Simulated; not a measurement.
C8H19Al: results and run times by method

C8H19Al has 28 atoms, and is taken here as neutral and with spin multiplicity 1. A run at the CCSD(T)/def2-TZVP level (399 basis functions) took 30 s, on one NVIDIA H100 GPU and 2 threads of an AMD EPYC 7R13 (Zen 3), building on an earlier run. Every run below took under a minute.

Neighbour distances: Al–C 1.99 to 2.00 Å, C–C 1.53 to 1.55 Å, C–H 1.11 to 1.12 Å. Single points, computed with an electronic-structure code. Settings: no search from other starts. Hardware for each run: one NVIDIA H100 GPU and 2 threads of an AMD EPYC 7R13 (Zen 3).

Method      Basis                      Energy (hartree)  Correlation energy (hartree)  HOMO–LUMO gap (eV)  Dipole (D)  Wall time  Notes
PBE-D4      def2-TZVP (399 functions)  −558.26765        –                             4.22                0.54        3.9 s      started from an earlier run; also forces
revPBE-D4   def2-TZVP (399 functions)  −558.75654        –                             4.33                –           10 s       started from an earlier run
r²SCAN-D4   def2-TZVP (399 functions)  −558.61841        –                             4.75                0.56        4.5 s      started from an earlier run; also forces
HF          STO-3G (68 functions)      −549.40164        –                             16.75               –           4.1 s
HSE06-D4    def2-TZVP (399 functions)  −558.32356        –                             5.47                –           4.6 s      started from an earlier run
PBE0-D4     def2-TZVP (399 functions)  −558.35157        –                             6.24                –           8.5 s      started from an earlier run
r²SCANh-D4  def2-TZVP (399 functions)  −558.60711        –                             5.47                –           3.9 s      started from an earlier run
RPA@PBE     def2-TZVP (399 functions)  −558.41170        −2.46280                      –                   –           10 s       13 frozen orbitals; started from an earlier run
CCSD(T)     def2-TZVP (399 functions)  −557.65616        −1.62097                      –                   –           30 s       13 frozen orbitals; started from an earlier run

No ratio to PBE-D4/def2-TZVP is drawn for the higher levels, because of different settings or a start from an earlier run.

The CCSD(T)/def2-TZVP run was launched with:
    dft run in.yaml --threads 2 --pin off --events-out ev --progress --plain --max-ram 32768MiB --backend cuda --devices 0, --max-vram 18GiB

Times are wall-clock times, each measured once on a host shared with other jobs, which makes it rough. Other jobs may have used the GPU too. The times of the program are those of a development build of December 2026. The results hold for the settings shown, and need not be converged.
